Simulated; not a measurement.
How long does CCSD(T) take for NHSeS?

NHSeS (SMILES S=[NH+][Se-]) has 4 atoms, and is taken here as neutral and with spin multiplicity 1. A run at the CCSD(T)/def2-TZVPP level (135 basis functions) took 35 s, on 1 thread of an Intel Xeon 6975P-C (Granite Rapids). Every run below took under a minute.

Neighbour distances: N–Se 1.77 Å, N–S 1.62 Å, N–H 1.02 Å. Single points, run with an electronic-structure code. Each one ran with 1 thread of an Intel Xeon 6975P-C (Granite Rapids).

Method     Basis                    Energy (hartree)  Wall time  Notes
r²SCAN-D4  def2-SVP (69 functions)  −2854.52218       0.82 s     no search from other starts
HF         STO-3G (33 functions)    −2820.95675       0.14 s

No cost ratio is given, since the runs differ in settings.

Another geometry was used too. Neighbour distances: N–Se 1.80 Å, N–S 1.63 Å, N–H 1.02 Å. Single point, run with an electronic-structure code. Settings: def2-TZVPP (135 functions). CCSD(T) (15 frozen orbitals) took 35 s on 1 thread of an Intel Xeon 6975P-C (Granite Rapids). Result: energy −2853.06811 hartree, correlation energy −0.71733 hartree.

The CCSD(T)/def2-TZVPP run was launched with:
    dft run input.yaml --threads 1 --pin off --max-ram 2610MiB --events-out events.jsonl --progress --plain --runs-dir runs

Each time is the wall time of a single run on a shared host, where other jobs can slow it. The program was a development build of December 2026, and later builds may differ in speed. Unless noted, its times include a search for a lower state from other starts. The results hold for the settings shown, and need not be converged.
